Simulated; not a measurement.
# What r²SCAN and CCSD(T) cost for C5H10N

C5H10N (SMILES C=C[N+](C)=CC) has 16 atoms, and is taken here with a charge of +1 and with spin multiplicity 1. A run at the CCSD(T)/def2-SVP level (134 basis functions) took 20 s, on 4 threads of an Arm Neoverse V1.

Neighbour distances: C–N 1.30 to 1.48 Å, C–C 1.33 to 1.47 Å, C–H 1.09 to 1.11 Å. Single points, computed with an electronic-structure code. Hardware for each run: 4 threads of an Arm Neoverse V1.
- MP2 (def2-TZVPP, 326 functions; 6 frozen orbitals): 7.5 s; energy −250.47543 hartree, correlation energy −1.02374 hartree
- CCSD(T) (def2-SVP, 134 functions; 6 frozen orbitals): 20 s; energy −250.11845 hartree, correlation energy −0.94215 hartree

No ratio is drawn from the two times, since the runs differ in settings.

Another geometry was used too. Neighbour distances: C–N 1.29 to 1.44 Å, C–C 1.33 to 1.47 Å, C–H 1.08 to 1.09 Å. Single point, computed with an electronic-structure code. Settings: def2-SVP (134 functions); no search from other starts. r²SCAN-D4 took 1.6 s on 4 threads of an Arm Neoverse V1. Result: energy −250.68452 hartree.

The CCSD(T)/def2-SVP run was launched with `dft run input.yaml --threads 4 --pin off --max-ram 7830MiB --events-out events.jsonl --progress --plain --runs-dir runs`.

Times are wall-clock times, each measured once on a host shared with other jobs, which makes it rough. The times of the program are those of a development build of December 2026. Unless noted, its times include a search for a lower state from other starts. Results belong to these settings; their convergence is not shown here.
